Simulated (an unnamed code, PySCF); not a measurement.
# The cost of calculations on SiH2F2

SiH2F2 (SMILES F[SiH2]F) has 5 atoms, and is taken here as neutral and with spin multiplicity 3, which need not be its ground state. A run at the full CI/STO-3G level (21 basis functions) finished in 13 s in the unnamed code, on 1 thread of an Arm Neoverse V1.

Neighbour distances: Si–F 1.59 Å, Si–H 1.44 Å. Single points, computed with the unnamed code. Settings: STO-3G (21 functions); unrestricted. Hardware for each run: 1 thread of an Arm Neoverse V1.

| Method | Energy (hartree) | Correlation energy (hartree) | Wall time | Notes |
| --- | --- | --- | --- | --- |
| BLYP | −483.66622 | – | 4.8 s |  |
| PBE | −483.40306 | – | 5.1 s |  |
| r²SCAN | −483.67983 | – | 11 s |  |
| HF | −482.48384 | – | 0.56 s |  |
| B3LYP | −483.73170 | – | 4.5 s |  |
| PBE0 | −483.45830 | – | 3.9 s |  |
| ωB97M-V | −483.75889 | – | 45 s |  |
| B2PLYP | −483.36392 | – | 3.9 s | 7 frozen orbitals |
| MP2 | −482.52926 | −0.04542 | 0.74 s | 7 frozen orbitals |
| RPA@PBE | −482.63491 | −0.29371 | 9.6 s | 7 frozen orbitals |
| CCSD(T) | −482.55276 | −0.06892 | 1.1 s | 7 frozen orbitals |
| CCSDT | −482.55622 | −0.07238 | 4.8 s | 7 frozen orbitals |
| CCSDT(Q) | −482.55728 | −0.07344 | 5.4 s | 7 frozen orbitals |
| full CI | −482.55790 | – | 13 s | 7 frozen orbitals |

No ratio to PBE is drawn for the higher levels, because of different settings or searches for a lower state. CCSDT(Q) lies 4.52 millihartree below CCSD(T).

Another geometry was used too. Neighbour distances: Si–F 1.59 Å, Si–H 1.47 Å. Single points, computed with PySCF 2.14.0. Settings: STO-3G (21 functions); unrestricted. Hardware for each run: 1 thread of an AMD EPYC 9R45 (Zen 5).

| Method | Energy (hartree) | Correlation energy (hartree) | Dipole (D) | Notes |
| --- | --- | --- | --- | --- |
| PBE | −483.41868 | – | 0.13 |  |
| r²SCAN | −483.69386 | – | 0.04 |  |
| B3LYP | −483.74534 | – | 0.04 |  |
| B2PLYP | −483.37040 | – | – | 7 frozen orbitals |
| MP2 | −482.49280 | −0.08262 | – | 7 frozen orbitals |
| CCSD(T) | −482.55509 | −0.14492 | – | 7 frozen orbitals |
| CCSDT | −482.56167 | −0.15150 | – | 7 frozen orbitals |

CCSDT lies 6.58 millihartree below CCSD(T). The T1 diagnostic reaches 0.097, so coupled cluster is less dependable here than usual.

The full CI run was launched with `dft run molecule.yaml --threads 1 --pin off --max-ram 2610MiB --events-out events.jsonl --progress --plain --runs-dir runs`.

Each time is the wall time of a single run on a host shared with other jobs, which makes it rough. The unnamed code was a development build of December 2026, and later builds may differ in speed. Unless noted, its times include a search for a lower state from other starts. Results belong to these settings; their convergence is not shown here.
